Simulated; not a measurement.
# What MP2 and CCSD(T) cost for C4H10ClNSi

C4H10ClNSi (SMILES CC(C)C=N[SiH2]Cl) has 17 atoms, and is taken here as neutral and with spin multiplicity 3, which need not be its ground state. A run at the CCSD(T)/def2-SVP level (156 basis functions) took 3.4 min, on 4 threads of an Arm Neoverse V1. Every run below took under five minutes.

Neighbour distances include: Si–Cl 2.07 Å, Si–N 1.74 Å, C–N 1.36 Å, C–C 1.51 to 1.53 Å. Single points, run with an electronic-structure code. Settings: unrestricted. Each one ran with 4 threads of an Arm Neoverse V1.
- MP2 (def2-TZVPP, 379 functions; 15 frozen orbitals): 37 s; energy −961.41828 hartree, correlation energy −1.14568 hartree
- CCSD(T) (def2-SVP, 156 functions; 15 frozen orbitals): 3.4 min; energy −960.80390 hartree, correlation energy −1.03016 hartree

No cost ratio is given, since the runs differ in settings.

The CCSD(T)/def2-SVP run was launched with `dft run input.yaml --threads 4 --pin off --max-ram 7830MiB --events-out events.jsonl --progress --plain --runs-dir runs`.

Each time is the wall time of a single run on a shared host, where other jobs can slow it. The times of the program are those of a development build of December 2026. Unless noted, its times include a search for a lower state from other starts. Results belong to these settings; their convergence is not shown here.
